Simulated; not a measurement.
# CH4GeOSi: results and run times by method

CH4GeOSi has 8 atoms, and is taken here with a charge of +1 and with spin multiplicity 2. A run at the CAM-B3LYP-D3(BJ)/def2-mTZVPP level (126 basis functions) needed 26 s, on 2 threads of an Arm Neoverse V2.

Neighbour distances include: Ge–Si 2.36 Å, Si–C 2.01 Å, C–O 1.13 Å, Ge–H 1.60 to 1.71 Å. Single point with forces, computed with an electronic-structure code. Settings: def2-mTZVPP (126 functions); unrestricted. CAM-B3LYP-D3(BJ) took 26 s on 2 threads of an Arm Neoverse V2. Result: energy −2481.95872 hartree.

Another geometry was used too. Neighbour distances include: Ge–Si 2.17 Å, Si–C 1.85 Å, C–O 1.04 Å, Ge–H 1.47 to 1.57 Å. The geometry need not be a minimum. Single point with forces, run with an electronic-structure code. Settings: def2-TZVPD (210 functions); unrestricted. revPBE took 7.5 s on 2 threads of an Arm Neoverse V2. Result: energy −2481.59439 hartree.

The CAM-B3LYP-D3(BJ)/def2-mTZVPP run was launched with `dft run in.yaml --threads 2 --pin off --events-out ev --progress --plain --max-ram 4352MiB`.

Each time is the wall time of a single run on a shared host, where other jobs can slow it. The times of the program are those of a development build of December 2026. Unless noted, its times include a search for a lower state from other starts. Results belong to these settings; their convergence is not shown here.
